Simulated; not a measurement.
# CHFNaO at 2 levels of theory: results, times and hardware

CHFNaO has 5 atoms, and is taken here with a charge of +1 and with spin multiplicity 1. A run at the r²SCAN-D4/def2-SVP level (62 basis functions) needed 2.8 s, on 1 thread of an Intel Xeon at 2.5 GHz (Skylake/Cascade Lake). Every run below took under ten seconds.

Neighbour distances include: Na–F 2.05 Å, Na–O 2.13 Å, Na–C 2.64 Å, C–O 1.11 Å. Single points, run with an electronic-structure code. Each one ran with 1 thread of an Intel Xeon at 2.5 GHz (Skylake/Cascade Lake).

| Method | Basis | Energy (hartree) | Wall time | Notes |
| --- | --- | --- | --- | --- |
| r²SCAN-D4 | def2-SVP (62 functions) | −375.50243 | 2.8 s | no search from other starts |
| HF | STO-3G (25 functions) | −369.64091 | 0.52 s |  |

No ratio is drawn from the two times, since the runs differ in settings.

The r²SCAN-D4/def2-SVP run was launched with `dft run input.yaml --threads 1 --pin off --max-ram 2610MiB --events-out events.jsonl --progress --plain --runs-dir runs`.

Each time is the wall time of a single run on a host shared with other jobs, which makes it rough. The times of the program are those of a development build of December 2026. Unless noted, its times include a search for a lower state from other starts. Results belong to these settings; their convergence is not shown here.
